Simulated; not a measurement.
# CH2KN at 2 levels of theory: results, times and hardware

CH2KN has 5 atoms, and is taken here as neutral and with spin multiplicity 1. A run at the r²SCAN-D4/def2-SVP level (62 basis functions) needed 3.3 s, on 1 thread of an Intel Xeon at 2.5 GHz (Skylake/Cascade Lake). Every run below took under ten seconds.

Neighbour distances include: K–N 3.41 Å, K–C 3.24 Å, C–N 1.15 Å, K–H 1.80 Å. Single points, computed with an electronic-structure code. Each one ran with 1 thread of an Intel Xeon at 2.5 GHz (Skylake/Cascade Lake).
- r²SCAN-D4 (def2-SVP, 62 functions; no search from other starts): 3.3 s; energy −693.61439 hartree
- HF (STO-3G, 25 functions): 0.50 s; energy −685.20544 hartree

No cost ratio is given, since the runs differ in settings.

The r²SCAN-D4/def2-SVP run was launched with `dft run input.yaml --threads 1 --pin off --max-ram 2610MiB --events-out events.jsonl --progress --plain --runs-dir runs`.

Each time is the wall time of a single run on a shared host, where other jobs can slow it. The program was a development build of December 2026, and later builds may differ in speed. Unless noted, its times include a search for a lower state from other starts. The results hold for the settings shown, and need not be converged.
